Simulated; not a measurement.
# What r²SCAN and CCSD(T) cost for C4H8OSSe

C4H8OSSe (SMILES COC(=S)C(C)[SeH]) has 15 atoms, and is taken here as neutral and with spin multiplicity 1. A run at the CCSD(T)/def2-SVP level (160 basis functions) took 63 s, on 4 threads of an Arm Neoverse V1. Every run below took under five minutes.

Neighbour distances include: C–Se 2.00 Å, C–S 1.64 Å, C–O 1.33 to 1.42 Å, C–C 1.51 to 1.53 Å. Single points, computed with an electronic-structure code. Each run used 4 threads of an Arm Neoverse V1.

| Method | Basis | Energy (hartree) | Correlation energy (hartree) | Wall time | Notes |
| --- | --- | --- | --- | --- | --- |
| MP2 | def2-TZVPP (357 functions) | −3029.80989 | −1.36478 | 14 s | 19 frozen orbitals |
| CCSD(T) | def2-SVP (160 functions) | −3028.95741 | −1.20949 | 63 s | 19 frozen orbitals |

No ratio is drawn from the two times, since the runs differ in settings.

Another geometry was used too. Neighbour distances include: C–Se 2.00 Å, C–S 1.63 Å, C–O 1.33 to 1.41 Å, C–C 1.49 to 1.52 Å. Single point, computed with an electronic-structure code. Settings: def2-SVP (160 functions); no search from other starts. r²SCAN-D4 took 2.5 s on 4 threads of an Arm Neoverse V1. Result: energy −3031.44516 hartree.

The CCSD(T)/def2-SVP run was launched with `dft run input.yaml --threads 4 --pin off --max-ram 7830MiB --events-out events.jsonl --progress --plain --runs-dir runs`.

Each time is the wall time of a single run on a shared host, where other jobs can slow it. The program was a development build of December 2026, and later builds may differ in speed. Unless noted, its times include a search for a lower state from other starts. The results hold for the settings shown, and need not be converged.
